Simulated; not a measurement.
# How long does r²SCAN take for CClF2Si?

CClF2Si has 5 atoms, and is taken here with a charge of +1 and with spin multiplicity 1. A run at the r²SCAN-D4/def2-SVP level (78 basis functions) needed 1.0 s, on 1 thread of an Intel Xeon 6975P-C (Granite Rapids). Every run below took under ten seconds.

Neighbour distances: C–Cl 1.59 Å, Si–F 1.56 Å, C–F 1.43 Å. No bond of normal length joins CClF and SiF, which come within 2.19 Å. Single points, computed with an electronic-structure code. Each one ran with 1 thread of an Intel Xeon 6975P-C (Granite Rapids).

| Method | Basis | Energy (hartree) | HOMO–LUMO gap (eV) | Wall time | Notes |
| --- | --- | --- | --- | --- | --- |
| r²SCAN-D4 | def2-SVP (78 functions) | −986.49463 | 2.03 | 1.0 s | no search from other starts |
| HF | STO-3G (33 functions) | −973.34605 | – | 0.12 s |  |

No cost ratio is given, since the runs differ in settings.

The r²SCAN-D4/def2-SVP run was launched with `dft run input.yaml --threads 1 --pin off --max-ram 2610MiB --events-out events.jsonl --progress --plain --runs-dir runs`.

Times are wall-clock times, each measured once on a shared host, where other jobs can slow it. The program was a development build of December 2026, and later builds may differ in speed. Unless noted, its times include a search for a lower state from other starts. Results belong to these settings; their convergence is not shown here.
